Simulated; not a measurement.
# The cost of calculations on C12H10HfN2S2

C12H10HfN2S2 has 27 atoms, and is taken here with a charge of −1 and with spin multiplicity 2. A run at the PBE0-D4/def2-TZVP level (608 basis functions) finished in 7.0 s, on one NVIDIA H100 GPU and 2 threads of an AMD EPYC 7R13 (Zen 3).

Neighbour distances include: Hf–N 2.09 Å, Hf–C 2.52 to 2.56 Å, C–S 1.59 Å, C–N 1.21 Å. Single points, run with an electronic-structure code. Settings: def2-TZVP (608 functions); unrestricted; no search from other starts; density fitting; core potential. Hardware for each run: one NVIDIA H100 GPU and 2 threads of an AMD EPYC 7R13 (Zen 3).

| Method | Energy (hartree) | Wall time | Notes |
| --- | --- | --- | --- |
| PBE-D4 | −1416.66220 | 6.0 s | started from an earlier run |
| LC-ωPBE | −1416.99797 | 6.5 s | started from an earlier run |
| PBE0-D4 | −1416.71777 | 7.0 s |  |

No ratio to PBE-D4 is drawn for LC-ωPBE or PBE0-D4, because of different settings or a start from an earlier run. The highest filled level lies above zero in at least one run, where the extra charge is then held only by the finite basis.

The PBE0-D4 run was launched with `dft run in.yaml --threads 2 --pin off --events-out ev --progress --plain --max-ram 22528MiB --backend cuda --devices 0, --max-vram 18GiB`.

Times are wall-clock times, each measured once on a shared host, where other jobs can slow it. Other jobs may have used the GPU too. The program was a development build of December 2026, and later builds may differ in speed. The results hold for the settings shown, and need not be converged.
